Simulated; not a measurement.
# Timings for SnGeH3ClF: r²SCAN, CCSD(T) and more

SnGeH3ClF (SMILES [F][GeH2][SnH][Cl]) has 7 atoms, and is taken here as neutral and with spin multiplicity 2. A run at the CCSD(T)/def2-SVP level (105 basis functions) took 63 s, on 2 threads of an Arm Neoverse V2. Every run below took under five minutes.

Neighbour distances include: Sn–Ge 2.65 Å, Sn–Cl 2.39 Å, Ge–F 1.75 Å, Sn–H 1.74 Å. Single points, computed with an electronic-structure code. Settings: unrestricted; core potential. Hardware for each run: 2 threads of an Arm Neoverse V2.
- PBE0 (def2-TZVPD, 223 functions; also forces): 24 s; energy −2852.76720 hartree, dipole 0.72 D
- MP2 (def2-TZVPP, 213 functions; 19 frozen orbitals): 13 s; energy −2850.52794 hartree, correlation energy −0.99420 hartree
- CCSD(T) (def2-SVP, 105 functions; 19 frozen orbitals): 63 s; energy −2849.65355 hartree, correlation energy −0.68343 hartree

No ratio to PBE0/def2-TZVPD is drawn for MP2/def2-TZVPP or CCSD(T)/def2-SVP, since the runs differ in settings.

Another geometry was used too. Neighbour distances include: Sn–Ge 2.82 Å, Sn–Cl 2.34 Å, Ge–F 1.78 Å, Sn–H 1.88 Å. Single point, computed with an electronic-structure code. Settings: def2-SVP (105 functions); unrestricted; no search from other starts; core potential. r²SCAN-D4 took 5.1 s on 2 threads of an Arm Neoverse V2. Result: energy −2852.70241 hartree.

The CCSD(T)/def2-SVP run was launched with `dft run input.yaml --threads 2 --pin off --max-ram 4350MiB --events-out events.jsonl --progress --plain --runs-dir runs`.

Each time is the wall time of a single run on a shared host, where other jobs can slow it. The times of the program are those of a development build of December 2026. Unless noted, its times include a search for a lower state from other starts. Results belong to these settings; their convergence is not shown here.
